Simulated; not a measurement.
# CsAgO2 at 3 levels of theory: results, times and hardware

The system is a crystal of composition CsAgO2. A relaxation of cell and atoms at the r²SCAN level (8 atoms, 6×6×6 k mesh) took 4.3 min, on 1 thread of an Intel Xeon Platinum 8375C (Ice Lake). Every run below took under ten minutes.

Starting cell: 8 atoms, space group Cmcm, edges of 6.821, 6.821 and 5.963 Å, angles of 90°, 90° and 135.6°, 24.27 Å³ per atom. Relaxations of cell and atoms, run with an electronic-structure code. Settings: a 6×6×6 k mesh; no spin polarisation.
- PBE (plane waves to 420 eV with PAW): 4.9 min on 1 thread of an Arm Neoverse V1; relaxed volume 25.36 Å³/atom, gap 1.16 eV
- PBEsol (plane waves to 420 eV with PAW; also fields on a grid): 63 s on 4 threads of an Arm Neoverse V1; relaxed volume 23.60 Å³/atom, gap 1.21 eV
- r²SCAN (plane waves to 500 eV with PAW): 4.3 min on 1 thread of an Intel Xeon Platinum 8375C (Ice Lake); relaxed volume 24.17 Å³/atom, gap 1.52 eV

No ratio to PBE is drawn for r²SCAN, since the runs differ in hardware and settings.

The r²SCAN run was launched with `dft run input.yaml --threads 1 --pin off --max-ram 2560MiB --backend cpu --events-out ev --progress --plain --runs-dir out`.

Each time is the wall time of a single run on a shared host, where other jobs can slow it. The program was a development build of December 2026, and later builds may differ in speed. Gaps are read on the k mesh, which can miss the band edges. The results hold for the settings shown, and need not be converged.
